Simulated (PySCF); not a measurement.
C7H10Ge: results and run times by method

C7H10Ge (SMILES CC#C[CH]1C=C[CH2][GeH2]1) has 18 atoms, and is taken here as neutral and with spin multiplicity 1. An NMR calculation at the PBE0/pcSseg-1 level (210 basis functions) needed 74 s in PySCF, on 1 thread of an Arm Neoverse N1. Every run below took under five minutes.

Neighbour distances: Ge–C 1.97 to 1.99 Å, C–C 1.21 to 1.51 Å, Ge–H 1.54 Å, C–H 1.10 to 1.11 Å. NMR calculations, computed with PySCF 2.14.0 (with in-house routines). Settings: pcSseg-1 (210 functions); density fitting. Each run used 1 thread of an Arm Neoverse N1.

Method  Mean C shielding (ppm)  Mean H shielding (ppm)  HOMO–LUMO gap (eV)  Wall time  Notes
B97-2   115.0                   28.11                   6.69                70 s
PBE0    114.2                   27.99                   6.99                74 s       also field gradients

No ratio is drawn from the two times, since the runs differ in settings.

Each time is the wall time of a single run on a host shared with other jobs, which makes it rough. Results belong to these settings; their convergence is not shown here.
